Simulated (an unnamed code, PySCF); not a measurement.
SnH2SClF: results and run times by method

SnH2SClF (SMILES [F][SnH]([SH])[Cl]) has 6 atoms, and is taken here as neutral and with spin multiplicity 1. A run at the CCSD(T)/def2-QZVPP level (339 basis functions) needed 13 s in the unnamed code, on one NVIDIA H100 GPU and 2 threads of an AMD EPYC 7R13 (Zen 3).

Neighbour distances include: Sn–Cl 2.31 Å, Sn–S 2.37 Å, Sn–F 1.91 Å, Sn–H 1.69 Å. Single points, computed with the unnamed code. Settings: core potential.

Method     Basis                       Energy (hartree)  Correlation energy (hartree)  HOMO–LUMO gap (eV)  Dipole (D)  Wall time  Hardware                                            Notes
BLYP-D4    def2-TZVPP (193 functions)  −1173.85771       –                             4.06                –           1.9 s      2 threads, AMD EPYC 7R13 (Zen 3)
revPBE-D4  def2-TZVPP (193 functions)  −1173.78015       –                             4.23                –           2.0 s      2 threads, AMD EPYC 7R13 (Zen 3)
B97M-V     def2-TZVPP (193 functions)  −1173.66302       –                             4.85                –           7.5 s      2 threads, AMD EPYC 7R13 (Zen 3)
r²SCAN-D4  def2-TZVPP (193 functions)  −1173.89990       –                             4.72                2.02        4.6 s      2 threads, AMD EPYC 7R13 (Zen 3)                    also forces
BHLYP-D4   def2-TZVPP (193 functions)  −1173.81223       –                             8.49                –           3.3 s      2 threads, AMD EPYC 7R13 (Zen 3)
HSE06-D4   def2-TZVPP (193 functions)  −1173.51737       –                             5.62                –           3.3 s      2 threads, AMD EPYC 7R13 (Zen 3)
PBE0-D4    def2-TZVPP (193 functions)  −1173.53831       –                             6.39                –           3.1 s      2 threads, AMD EPYC 7R13 (Zen 3)
B2PLYP     def2-TZVPP (193 functions)  −1173.39485       –                             –                   –           5.0 s      2 threads, AMD EPYC 7R13 (Zen 3)                    15 frozen orbitals
RPA@PBE    def2-TZVPP (193 functions)  −1172.53503       −1.43773                      –                   –           4.5 s      2 threads, AMD EPYC 7R13 (Zen 3)                    15 frozen orbitals
CCSD(T)    def2-TZVPP (193 functions)  −1172.16088       −0.99812                      –                   –           4.4 s      1 × NVIDIA H100 + 2 threads, AMD EPYC 7R13 (Zen 3)  15 frozen orbitals
CCSD(T)    def2-QZVPP (339 functions)  −1172.44588       −1.25093                      –                   –           13 s       1 × NVIDIA H100 + 2 threads, AMD EPYC 7R13 (Zen 3)  15 frozen orbitals

With matching settings and hardware, PBE0-D4/def2-TZVPP took about 1.6 times as long as BLYP-D4/def2-TZVPP, B2PLYP/def2-TZVPP about 2.6 times and RPA@PBE/def2-TZVPP about 2.4 times. No ratio to BLYP-D4/def2-TZVPP is drawn for r²SCAN-D4/def2-TZVPP, CCSD(T)/def2-TZVPP or CCSD(T)/def2-QZVPP, since the runs differ in hardware or settings.

The geometry is the same as above. Single points with forces, run with PySCF 2.14.0. Each one ran with 1 thread of an Intel Xeon at 2.5 GHz (Skylake/Cascade Lake).

Method  Basis                    Energy (hartree)  Correlation energy (hartree)  HOMO–LUMO gap (eV)  Dipole (D)  Notes
r²SCAN  3-21G (70 functions)     −6953.35530       –                             5.08                1.49
HF      3-21G (70 functions)     −6949.30793       –                             13.24               2.01
PBE0    def2-SVP (86 functions)  −1173.09123       –                             6.47                1.91        core potential
MP2     3-21G (70 functions)     −6949.57529       −0.26736                      –                   –           29 frozen orbitals

No ratio to r²SCAN/3-21G is drawn for PBE0/def2-SVP or MP2/3-21G, because of different settings or possibly different loads on the hosts.

The CCSD(T)/def2-QZVPP run was launched with:
    dft run in.yaml --threads 2 --pin off --events-out ev --progress --plain --max-ram 22528MiB --backend cuda --devices 0, --max-vram 18GiB

Each time is the wall time of a single run on a shared host, where other jobs can slow it. Other jobs may have used the GPU too. The unnamed code was a development build of December 2026, and later builds may differ in speed. Unless noted, its times include a search for a lower state from other starts. Results belong to these settings; their convergence is not shown here.
